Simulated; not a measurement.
# The cost of calculations on CH3BrFIn

CH3BrFIn (SMILES [CH3][In]([F])[Br]) has 7 atoms, and is taken here as neutral and with spin multiplicity 3, which need not be its ground state. A run at the PBE0/def2-TZVPD level (217 basis functions) finished in 33 s, on 2 threads of an Intel Xeon at 2.7 GHz. Every run below took under a minute.

Neighbour distances: In–Br 2.50 Å, In–F 1.97 Å, In–C 2.16 Å, C–H 1.10 Å. Single point, run with an electronic-structure code. Settings: def2-TZVPD (217 functions); unrestricted; core potential. PBE0 took 33 s on 2 threads of an Intel Xeon at 2.7 GHz. Result: energy −2903.58636 hartree.

Another geometry was used too. Neighbour distances: In–Br 2.49 Å, In–F 1.98 Å, In–C 2.23 Å, C–H 1.08 Å. Single point, computed with an electronic-structure code. Settings: def2-SVP (101 functions); unrestricted; no search from other starts; core potential. r²SCAN-D4 took 3.3 s on 2 threads of an Intel Xeon at 2.7 GHz. Result: energy −2903.54286 hartree.

The PBE0/def2-TZVPD run was launched with `dft run input.yaml --threads 2 --pin off --max-ram 4350MiB --events-out events.jsonl --progress --plain --runs-dir runs`.

Each time is the wall time of a single run on a shared host, where other jobs can slow it. The times of the program are those of a development build of December 2026. Unless noted, its times include a search for a lower state from other starts. Results belong to these settings; their convergence is not shown here.
